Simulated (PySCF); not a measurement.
# C7H6F4 at 2 levels of theory: results, times and hardware

C7H6F4 (SMILES C#CC(F)C(F)(CF)C(=C)F) has 17 atoms, and is taken here as neutral and with spin multiplicity 1. An NMR calculation at the PBE0/pcSseg-1 level (217 basis functions) finished in 35 s in PySCF, on 1 thread of an Intel Xeon Platinum 8488C (Sapphire Rapids).

Neighbour distances: C–F 1.34 to 1.38 Å, C–C 1.21 to 1.54 Å, C–H 1.07 to 1.10 Å. NMR calculation, computed with PySCF 2.14.0 (with in-house routines). Settings: pcSseg-1 (217 functions); density fitting. PBE0 took 35 s on 1 thread of an Intel Xeon Platinum 8488C (Sapphire Rapids). Result: mean C shielding 83.9 ppm, mean H shielding 26.52 ppm, HOMO–LUMO gap 7.55 eV.

The geometry is the same as above. Single point, run with PySCF 2.14.0 (with in-house routines). Settings: ma-def2-SVP (228 functions); density fitting. ωB97X-D3(BJ) took 22 s on 1 thread of an Intel Xeon Platinum 8488C (Sapphire Rapids). Result: energy −669.28864 hartree, HOMO–LUMO gap 11.71 eV, dipole 2.09 D.

Each time is the wall time of a single run on a host shared with other jobs, which makes it rough. The results hold for the settings shown, and need not be converged.
